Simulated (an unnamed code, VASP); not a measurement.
# The cost of calculations on CaTlBr3

The system is a crystal of composition CaTlBr3. A run at the HSE06 level (5 atoms, 2×2×2 k mesh) took 3.7 min in VASP, with 1 MPI rank on an AMD EPYC (Zen 5).

Cell: 5 atoms, space group Pm-3m, edges of 5.631 Å, angles of 90°, 35.71 Å³ per atom. Single points, run with VASP 6.6.1. Settings: no spin polarisation. Hardware for each run: 1 MPI rank on an AMD EPYC (Zen 5).
- PBE (plane waves to 500 eV with PAW (Br, Ca_sv, Tl_d); 4×4×4 mesh): 39 s; gap 3.29 eV, pressure 0.7 GPa
- r²SCAN (plane waves to 550 eV with PAW (Br, Ca_sv, Tl_d); 4×4×4 mesh): 3.8 min; gap 3.74 eV, pressure 0.1 GPa
- HSE06 (plane waves to 400 eV with PAW (Br, Ca_sv, Tl_d); 2×2×2 mesh): 3.7 min; gap 4.35 eV, pressure 0.7 GPa

No ratio to PBE is drawn for r²SCAN or HSE06, since the runs differ in settings. The times of r²SCAN and HSE06 include a first step with PBE, which took 49 s and 17 s.

Starting cell: 5 atoms, space group Pm-3m, edges of 5.566 Å, angles of 90°, 34.48 Å³ per atom. Relaxation of cell and atoms, computed with the unnamed code. Settings: plane waves to 500 eV with PAW; a 4×4×4 k mesh; no spin polarisation; r²SCAN+rVV10. Result: relaxed volume 34.79 Å³/atom, gap 3.69 eV.

Each step of the HSE06 run was launched with `mpirun -np 1 vasp_std > vasp.out`.

Times are wall-clock times, each measured once on a shared host, where other jobs can slow it. Gaps are read on the k mesh, which can miss the band edges. The results hold for the settings shown, and need not be converged.
